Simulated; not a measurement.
The cost of calculations on Ge3F8

Ge3F8 has 11 atoms, and is taken here as neutral and with spin multiplicity 5, which need not be its ground state. A run at the MP2/def2-SVP level (208 basis functions) needed 10 s, on 4 threads of an Intel Xeon Platinum 8488C (Sapphire Rapids), building on an earlier run. Every run below took under a minute.

Neighbour distances: Ge–F 1.73 to 2.13 Å. Single points, run with an electronic-structure code. Settings: unrestricted; no search from other starts. Each one ran with 4 threads of an Intel Xeon Platinum 8488C (Sapphire Rapids).

Method      Basis                      Energy (hartree)  Correlation energy (hartree)  Wall time  Notes
PBE-D4      def2-TZVP (392 functions)  −7028.53045       –                             8.5 s      started from an earlier run
r²SCAN-D4   def2-TZVP (392 functions)  −7029.87179       –                             19 s       started from an earlier run
HF          6-31G (153 functions)      −7020.55480       –                             4.0 s
B3LYP-D4    6-31G (153 functions)      −7028.78789       –                             6.0 s
PBE0-D4     def2-TZVP (392 functions)  −7028.65772       –                             27 s       started from an earlier run
r²SCANh-D4  def2-TZVP (392 functions)  −7029.79627       –                             32 s       started from an earlier run
B2PLYP      def2-TZVP (392 functions)  −7028.68273       –                             44 s       35 frozen orbitals; started from an earlier run
MP2         def2-SVP (208 functions)   −7022.36705       −2.11323                      10 s       35 frozen orbitals; started from an earlier run

On like hardware and at like settings, B3LYP-D4/6-31G took about 1.5 times as long as HF/6-31G. No ratio to HF/6-31G is drawn for the other higher levels, since the runs differ in settings.

The MP2/def2-SVP run was launched with:
    dft run in.yaml --threads 4 --pin off --events-out ev --progress --plain --max-ram 6963MiB

Times are wall-clock times, each measured once on a host shared with other jobs, which makes it rough. The program was a development build of December 2026, and later builds may differ in speed. Results belong to these settings; their convergence is not shown here.
